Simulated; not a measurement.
# C5H6O4: results and run times by method

C5H6O4 (SMILES COCc1coc(=O)o1) has 15 atoms, and is taken here as neutral and with spin multiplicity 1. A run at the r²SCAN-D4/def2-SVP level (156 basis functions) needed 2.1 s, on 4 threads of an Arm Neoverse V1. Every run below took under ten seconds.

Neighbour distances: C–O 1.19 to 1.41 Å, C–C 1.34 to 1.50 Å, C–H 1.07 to 1.10 Å. Single points, computed with an electronic-structure code. Each run used 4 threads of an Arm Neoverse V1.
- r²SCAN-D4 (def2-SVP, 156 functions; no search from other starts): 2.1 s; energy −494.38059 hartree
- HF (STO-3G, 51 functions): 0.24 s; energy −485.87089 hartree

No cost ratio is given, since the runs differ in settings.

The r²SCAN-D4/def2-SVP run was launched with `dft run input.yaml --threads 4 --pin off --max-ram 7830MiB --events-out events.jsonl --progress --plain --runs-dir runs`.

Times are wall-clock times, each measured once on a host shared with other jobs, which makes it rough. The times of the program are those of a development build of December 2026. Unless noted, its times include a search for a lower state from other starts. Results belong to these settings; their convergence is not shown here.
